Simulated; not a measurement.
# Timings for CH4F2NSi: HF and r²SCAN

CH4F2NSi (SMILES [NH2+]=[Si](F)CF) has 9 atoms, and is taken here with a charge of +1 and with spin multiplicity 1. A run at the r²SCAN-D4/def2-SVP level (94 basis functions) took 1.9 s, on 1 thread of an Intel Xeon Platinum 8488C (Sapphire Rapids). Every run below took under ten seconds.

Neighbour distances include: Si–F 1.57 Å, Si–N 1.66 Å, Si–C 1.89 Å, C–F 1.36 Å. Single points, computed with an electronic-structure code. Each one ran with 1 thread of an Intel Xeon Platinum 8488C (Sapphire Rapids).
- r²SCAN-D4 (def2-SVP, 94 functions; no search from other starts): 1.9 s; energy −583.73378 hartree, HOMO–LUMO gap 5.92 eV
- HF (STO-3G, 33 functions): 0.20 s; energy −574.99596 hartree

No cost ratio is given, since the runs differ in settings.

The r²SCAN-D4/def2-SVP run was launched with `dft run input.yaml --threads 1 --pin off --max-ram 2610MiB --events-out events.jsonl --progress --plain --runs-dir runs`.

Times are wall-clock times, each measured once on a shared host, where other jobs can slow it. The times of the program are those of a development build of December 2026. Unless noted, its times include a search for a lower state from other starts. The results hold for the settings shown, and need not be converged.
